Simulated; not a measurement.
# BNH2: results and run times by method

BNH2 has 4 atoms, and is taken here as neutral and with spin multiplicity 5, which need not be its ground state. A run at the CCSD(T)/def2-QZVPP level (174 basis functions) took 14 s, on 4 threads of an Arm Neoverse V1. Every run below took under a minute.

Neighbour distances: B–N 1.37 Å, N–H 1.01 Å. Single points, computed with an electronic-structure code.

| Method | Basis | Energy (hartree) | Correlation energy (hartree) | Dipole (D) | Wall time | Hardware | Notes |
| --- | --- | --- | --- | --- | --- | --- | --- |
| PBE | cc-pVDZ (38 functions) | −80.33902 | – | – | 1.2 s | 1 thread, Arm Neoverse V1 | unrestricted |
| r²SCAN | cc-pVDZ (38 functions) | −80.41803 | – | 5.55 | 1.7 s | 1 thread, Arm Neoverse V1 | unrestricted; also forces |
| HF | cc-pVDZ (38 functions) | −80.03152 | – | – | 0.18 s | 1 thread, Arm Neoverse V1 | unrestricted |
| B3LYP | cc-pVDZ (38 functions) | −80.44869 | – | – | 0.72 s | 1 thread, Arm Neoverse V1 | unrestricted |
| HSE06 | cc-pVDZ (38 functions) | −80.35247 | – | – | 0.84 s | 1 thread, Arm Neoverse V1 | unrestricted |
| r²SCAN0 | cc-pVDZ (38 functions) | −80.41390 | – | – | 1.4 s | 1 thread, Arm Neoverse V1 | unrestricted |
| B2PLYP | cc-pVDZ (38 functions) | −80.35912 | – | – | 0.81 s | 1 thread, Arm Neoverse V1 | 2 frozen orbitals; unrestricted |
| MP2 | STO-3G (12 functions) | −78.94789 | −0.04178 | – | 0.09 s | 1 thread, Arm Neoverse V1 | 2 frozen orbitals; restricted open-shell |
| RPA@PBE | cc-pVDZ (38 functions) | −80.33362 | −0.31353 | – | 1.8 s | 1 thread, Arm Neoverse V1 | 2 frozen orbitals; unrestricted |
| CCSD(T) | cc-pVDZ (38 functions) | −80.22706 | −0.19554 | – | 2.2 s | 1 thread, Arm Neoverse V1 | 2 frozen orbitals; unrestricted; also forces |
| CCSD(T) | def2-TZVPP (90 functions) | −80.30245 | −0.24314 | – | 4.3 s | 1 × NVIDIA H100 + 2 threads, AMD EPYC 7R13 (Zen 3) | 2 frozen orbitals; unrestricted |
| CCSD(T) | def2-QZVPP (174 functions) | −80.32220 | −0.25873 | – | 14 s | 4 threads, Arm Neoverse V1 | 2 frozen orbitals; unrestricted |
| CCSDT | cc-pVDZ (38 functions) | −80.22755 | −0.19602 | – | 6.0 s | 1 thread, Arm Neoverse V1 | 2 frozen orbitals; unrestricted |
| CCSDT(Q) | cc-pVDZ (38 functions) | −80.22777 | −0.19624 | – | 12 s | 1 thread, Arm Neoverse V1 | 2 frozen orbitals; unrestricted |

No ratio to PBE/cc-pVDZ is drawn for the higher levels, because of different hardware or settings or searches for a lower state. CCSDT(Q)/cc-pVDZ lies 0.71 millihartree below CCSD(T)/cc-pVDZ.

The CCSD(T)/def2-QZVPP run was launched with `dft run in.yaml --threads 4 --pin off --events-out ev --progress --plain --max-ram 9574MiB`.

Each time is the wall time of a single run on a shared host, where other jobs can slow it. Other jobs may have used the GPU too. The program was a development build of December 2026, and later builds may differ in speed. Unless noted, its times include a search for a lower state from other starts. Results belong to these settings; their convergence is not shown here.
